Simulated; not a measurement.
What PBE and r²SCAN cost for TiPbO4

The system is a crystal of composition TiPbO4. A run at the r²SCAN level (6 atoms, 10×10×10 k mesh) finished in 57 s, on 1 thread of an Intel Xeon Platinum 8375C (Ice Lake). Every run below took under ten minutes.

Cell: 6 atoms, space group I-4m2, edges of 6.204 Å, angles of 143.2°, 143.2° and 53°, 14.18 Å³ per atom. Single points with forces and stress, run with an electronic-structure code. Settings: a 10×10×10 k mesh; no spin polarisation. Hardware for each run: 1 thread of an Intel Xeon Platinum 8375C (Ice Lake).

Method  Basis        Gap (eV)  Pressure (GPa)  Largest force (eV/Å)  Wall time  Notes
PBE     PAW, 420 eV  1.02      0.0             0.002                 3.5 min    also bands on a path, DOS, Bader charges, populations and fields on a grid
r²SCAN  PAW, 500 eV  1.29      −5.1            0.153                 57 s

No ratio is drawn from the two times, since the runs differ in settings.

Starting cell: 12 atoms, space group P2/c, edges of 5.673, 5.673 and 5.839 Å, angles of 90°, 119.1° and 90°, 13.69 Å³ per atom. Relaxation of cell and atoms, run with an electronic-structure code. Settings: plane waves to 500 eV with PAW; an 8×6×8 k mesh; no spin polarisation. r²SCAN+U (U = 4 eV on Ti) took 5.7 min on 2 threads of an Intel Xeon 6975P-C (Granite Rapids). Result: relaxed volume 13.75 Å³/atom, gap 2.39 eV.

The r²SCAN run was launched with:
    dft run input.yaml --threads 1 --pin off --max-ram 2560MiB --backend cpu --events-out ev --progress --plain --runs-dir out

Each time is the wall time of a single run on a shared host, where other jobs can slow it. The program was a development build of December 2026, and later builds may differ in speed. Gaps are read on the k mesh, which can miss the band edges. The results hold for the settings shown, and need not be converged.
